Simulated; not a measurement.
GeNH4S: results and run times by method

GeNH4S (SMILES [NH2][GeH2][S]) has 7 atoms, and is taken here as neutral and with spin multiplicity 2. A run at the CCSD(T)/def2-TZVPP level (177 basis functions) finished in 49 s, on 4 threads of an AMD EPYC 9R45 (Zen 5). Every run below took under a minute.

Neighbour distances: Ge–S 2.21 Å, Ge–N 1.83 Å, Ge–H 1.54 to 1.55 Å, N–H 1.01 Å. Single points, run with an electronic-structure code. Settings: unrestricted. Hardware for each run: 4 threads of an AMD EPYC 9R45 (Zen 5).

Method        Basis                       Energy (hartree)  Correlation energy (hartree)  Dipole (D)  Wall time  Notes
BLYP-D4       def2-TZVPP (177 functions)  −2532.42134       –                             –           1.8 s
revPBE-D4     def2-TZVPP (177 functions)  −2532.14210       –                             –           1.7 s
B97M-V        def2-TZVPP (177 functions)  −2531.88042       –                             –           8.0 s
r²SCAN-D4     def2-TZVPP (177 functions)  −2532.31408       –                             2.30        5.5 s      also forces
CAM-B3LYP-D4  def2-TZVPP (177 functions)  −2532.49079       –                             –           3.6 s
HSE06-D4      def2-TZVPP (177 functions)  −2531.90756       –                             –           3.1 s
PBE0-D4       def2-TZVPP (177 functions)  −2531.91769       –                             –           3.0 s
B2PLYP        def2-TZVPP (177 functions)  −2531.83922       –                             –           3.5 s      15 frozen orbitals
MP2           def2-QZVPP (336 functions)  −2530.69313       −0.90962                      –           15 s       15 frozen orbitals
RPA@PBE       def2-TZVPP (177 functions)  −2530.69438       −1.02434                      –           3.3 s      15 frozen orbitals
CCSD(T)       def2-TZVPP (177 functions)  −2530.40361       −0.67638                      –           49 s       15 frozen orbitals

No ratio to BLYP-D4/def2-TZVPP is drawn for the higher levels, because of different settings or searches for a lower state.

The CCSD(T)/def2-TZVPP run was launched with:
    dft run in.yaml --threads 4 --pin off --events-out ev --progress --plain --max-ram 10444MiB

Times are wall-clock times, each measured once on a host shared with other jobs, which makes it rough. The times of the program are those of a development build of December 2026. Unless noted, its times include a search for a lower state from other starts. Results belong to these settings; their convergence is not shown here.
